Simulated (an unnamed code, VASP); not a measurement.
# Sc3TlAs4 at 2 levels of theory: results, times and hardware

The system is a crystal of composition Sc3TlAs4. A relaxation of cell and atoms at the r²SCAN+rVV10 level (8 atoms, 6×6×6 k mesh) took 80 min in VASP, with 1 MPI rank on an Intel Xeon (Emerald Rapids).

Starting cell: 8 atoms, space group I-43m, edges of 5.878 Å, angles of 109.5°, 19.55 Å³ per atom. Relaxation of cell and atoms, run with VASP 6.6.1. Settings: plane waves to 550 eV with PAW (As, Sc_sv, Tl_d); a 6×6×6 k mesh; no spin polarisation. r²SCAN+rVV10 took 80 min with 1 MPI rank on an Intel Xeon (Emerald Rapids). Result: relaxed volume 20.16 Å³/atom, gap 0.01 eV.

The time of r²SCAN+rVV10 includes a first relaxation with PBE, which took 13 min.

Starting cell: 8 atoms, space group P1, edges of 5.983, 5.901 and 5.955 Å, angles of 107.5°, 110.6° and 109.7°, 20.37 Å³ per atom. Relaxation of cell and atoms, computed with the unnamed code. Settings: plane waves to 420 eV with PAW; a 4×4×4 k mesh; no spin polarisation; PBEsol on 4 threads of an Arm Neoverse V2. Result: relaxed volume 21.04 Å³/atom, no gap.

Each step of the r²SCAN+rVV10 run was launched with `mpirun -np 1 vasp_std > vasp.out`.

Each time is the wall time of a single run on a host shared with other jobs, which makes it rough. Gaps are read on the k mesh, which can miss the band edges. Results belong to these settings; their convergence is not shown here.
